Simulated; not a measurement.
# Timings for GeN2H5F2: r²SCAN, CCSD(T) and more

GeN2H5F2 (SMILES [NH3+][NH][GeH]([F])[F]) has 10 atoms, and is taken here with a charge of +1 and with spin multiplicity 1. A run at the CCSD(T)/def2-SVP level (113 basis functions) finished in 22 s, on 2 threads of an Arm Neoverse V2. Every run below took under a minute.

Neighbour distances include: Ge–F 1.73 to 1.77 Å, Ge–N 1.88 Å, N–N 1.42 Å, Ge–H 1.52 Å. Single points, computed with an electronic-structure code. Each run used 2 threads of an Arm Neoverse V2.

| Method | Basis | Energy (hartree) | Correlation energy (hartree) | HOMO–LUMO gap (eV) | Wall time | Notes |
| --- | --- | --- | --- | --- | --- | --- |
| PBE0 | def2-TZVPD (253 functions) | −2388.55113 | – | 8.27 | 12 s | also forces |
| MP2 | def2-TZVPP (242 functions) | −2387.17570 | −1.17322 | – | 7.2 s | 13 frozen orbitals |
| CCSD(T) | def2-SVP (113 functions) | −2386.33055 | −0.98510 | – | 22 s | 13 frozen orbitals |

No ratio to PBE0/def2-TZVPD is drawn for MP2/def2-TZVPP or CCSD(T)/def2-SVP, since the runs differ in settings.

Another geometry was used too. Neighbour distances include: Ge–F 1.73 Å, Ge–N 1.88 Å, N–N 1.43 Å, Ge–H 1.48 Å. Single point, computed with an electronic-structure code. Settings: def2-SVP (113 functions); no search from other starts. r²SCAN-D4 took 2.5 s on 2 threads of an Arm Neoverse V2. Result: energy −2388.32840 hartree, HOMO–LUMO gap 6.48 eV.

The CCSD(T)/def2-SVP run was launched with `dft run input.yaml --threads 2 --pin off --max-ram 4350MiB --events-out events.jsonl --progress --plain --runs-dir runs`.

Times are wall-clock times, each measured once on a host shared with other jobs, which makes it rough. The program was a development build of December 2026, and later builds may differ in speed. Unless noted, its times include a search for a lower state from other starts. The results hold for the settings shown, and need not be converged.
